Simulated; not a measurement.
# What PBE and r²SCAN cost for TaTl3P2

The system is a crystal of composition TaTl3P2. A run at the r²SCAN level (6 atoms, 12×12×12 k mesh) took 4.1 min, on 1 thread of an Arm Neoverse N1.

Cell: 6 atoms, space group R-3m, edges of 13.812 Å, angles of 14.8°, 24.80 Å³ per atom. Single points with forces and stress, run with an electronic-structure code. Settings: a 12×12×12 k mesh; no spin polarisation. Each run used 1 thread of an Arm Neoverse N1.

| Method | Basis | Gap (eV) | Pressure (GPa) | Largest force (eV/Å) | Wall time | Notes |
| --- | --- | --- | --- | --- | --- | --- |
| PBE | PAW, 420 eV | none | 0.0 | 0.001 | 7.5 min | also bands on a path, DOS, Bader charges, populations and fields on a grid |
| r²SCAN | PAW, 500 eV | none | −1.0 | 0.120 | 4.1 min |  |

No cost ratio is given, since the runs differ in settings.

The r²SCAN run was launched with `dft run input.yaml --threads 1 --pin off --max-ram 2560MiB --backend cpu --events-out ev --progress --plain --runs-dir out`.

Times are wall-clock times, each measured once on a shared host, where other jobs can slow it. The program was a development build of December 2026, and later builds may differ in speed. Results belong to these settings; their convergence is not shown here.
